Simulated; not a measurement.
C6H20CoN4 at 6 levels of theory: results, times and hardware

C6H20CoN4 has 31 atoms, and is taken here with a charge of +3 and with spin multiplicity 5, which need not be its ground state. A run at the PBE0-D4/def2-TZVP level (475 basis functions) finished in 20 s, on one NVIDIA H100 GPU and 2 threads of an AMD EPYC 7R13 (Zen 3). Every run below took under a minute.

Neighbour distances include: Co–N 2.05 Å, C–N 1.50 Å, C–C 1.53 Å, N–H 1.03 to 1.04 Å. Single points, computed with an electronic-structure code. Settings: def2-TZVP (475 functions); unrestricted; no search from other starts; density fitting. Each one ran with one NVIDIA H100 GPU and 2 threads of an AMD EPYC 7R13 (Zen 3).

Method     Energy (hartree)  Wall time  Notes
BLYP-D4    −1841.51245       13 s       started from an earlier run
PBE-D4     −1840.79542       18 s       started from an earlier run
r²SCAN-D4  −1841.33027       14 s       started from an earlier run
PBE0-D4    −1840.83449       20 s
ωB97M-V    −1841.26704       30 s       started from an earlier run
ωB97X-V    −1841.29676       26 s       started from an earlier run

No ratio to PBE-D4 is drawn for the higher levels, because of different settings or a start from an earlier run.

The PBE0-D4 run was launched with:
    dft run in.yaml --threads 2 --pin off --events-out ev --progress --plain --max-ram 32768MiB --backend cuda --devices 0, --max-vram 18GiB

Times are wall-clock times, each measured once on a shared host, where other jobs can slow it. Other jobs may have used the GPU too. The times of the program are those of a development build of December 2026. The results hold for the settings shown, and need not be converged.
